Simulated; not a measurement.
Timings for CaF2: PBE, CCSD(T) and more

CaF2 has 3 atoms, and is taken here with a charge of −1 and with spin multiplicity 2. A run at the CCSD(T)/def2-TZVPPD level (116 basis functions) needed 6.0 s, on 4 threads of an Arm Neoverse V2, building on an earlier run. Every run below took under ten seconds.

Neighbour distances: Ca–F 2.05 Å. Single points, run with an electronic-structure code. Settings: unrestricted; no search from other starts. Each one ran with 4 threads of an Arm Neoverse V2.

Method        Basis                        Energy (hartree)  Correlation energy (hartree)  Wall time  Notes
PBE-D4        def2-TZVPD (116 functions)   −877.14438        –                             1.0 s      started from an earlier run
r²SCAN-D4     def2-TZVPD (116 functions)   −877.43087        –                             2.4 s      started from an earlier run; also forces
HF            6-31G (45 functions)         −875.72521        –                             0.20 s
B3LYP-D4      def2-TZVPD (116 functions)   −877.57528        –                             1.1 s      started from an earlier run
CAM-B3LYP-D4  def2-TZVPD (116 functions)   −877.54197        –                             1.2 s      started from an earlier run
r²SCAN0-D4    def2-TZVPD (116 functions)   −877.39764        –                             2.5 s      started from an earlier run
PBE-QIDH      def2-TZVPD (116 functions)   −877.05605        –                             1.4 s      7 frozen orbitals; started from an earlier run
MP2           def2-TZVPD (116 functions)   −876.62996        −0.73787                      0.65 s     7 frozen orbitals; started from an earlier run
RPA@PBE       def2-TZVPD (116 functions)   −876.95602        −1.11370                      1.5 s      7 frozen orbitals; started from an earlier run
CCSD(T)       def2-TZVPPD (116 functions)  −876.66035        −0.76826                      6.0 s      7 frozen orbitals; started from an earlier run

No ratio to PBE-D4/def2-TZVPD is drawn for the higher levels, because of different settings or a start from an earlier run. The highest filled level lies above zero in at least one run, where the extra charge is then held only by the finite basis.

The CCSD(T)/def2-TZVPPD run was launched with:
    dft run in.yaml --threads 4 --pin off --events-out ev --progress --plain --max-ram 3916MiB

Each time is the wall time of a single run on a shared host, where other jobs can slow it. The times of the program are those of a development build of December 2026. Results belong to these settings; their convergence is not shown here.
